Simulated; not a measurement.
# CH5B2Cl: results and run times by method

CH5B2Cl has 9 atoms, and is taken here as neutral and with spin multiplicity 1. A run at the CCSD(T)/def2-TZVPP level (205 basis functions) finished in 61 s, on 2 threads of an Arm Neoverse V1. Every run below took under five minutes.

Neighbour distances include: B–C 1.46 to 1.58 Å, B–B 1.55 Å, Cl–H 1.30 Å, C–H 1.09 to 1.14 Å. No bond of normal length joins CH4B2 and HCl, which come within 2.31 Å. Single points, computed with an electronic-structure code. Settings: def2-TZVPP (205 functions). Each run used 2 threads of an Arm Neoverse V1.

| Method | Energy (hartree) | Correlation energy (hartree) | HOMO–LUMO gap (eV) | Wall time | Notes |
| --- | --- | --- | --- | --- | --- |
| PBE-D4 | −550.64747 | – | – | 2.1 s |  |
| r²SCAN-D4 | −550.88393 | – | – | 4.4 s |  |
| B3LYP-D4 | −551.01183 | – | – | 2.8 s |  |
| PBE0-D4 | −550.70262 | – | 6.90 | 2.9 s |  |
| ωB97M-V | −550.89399 | – | – | 9.0 s |  |
| CCSD(T) | −550.25161 | −0.66115 | – | 61 s | 8 frozen orbitals |

On like hardware and at like settings, r²SCAN-D4 took about 2.1 times as long as PBE-D4, ωB97M-V about 4.3 times and CCSD(T) about 29 times.

The CCSD(T) run was launched with `dft run in.yaml --threads 2 --pin off --events-out ev --progress --plain --max-ram 4352MiB`.

Times are wall-clock times, each measured once on a shared host, where other jobs can slow it. The program was a development build of December 2026, and later builds may differ in speed. Unless noted, its times include a search for a lower state from other starts. The results hold for the settings shown, and need not be converged.
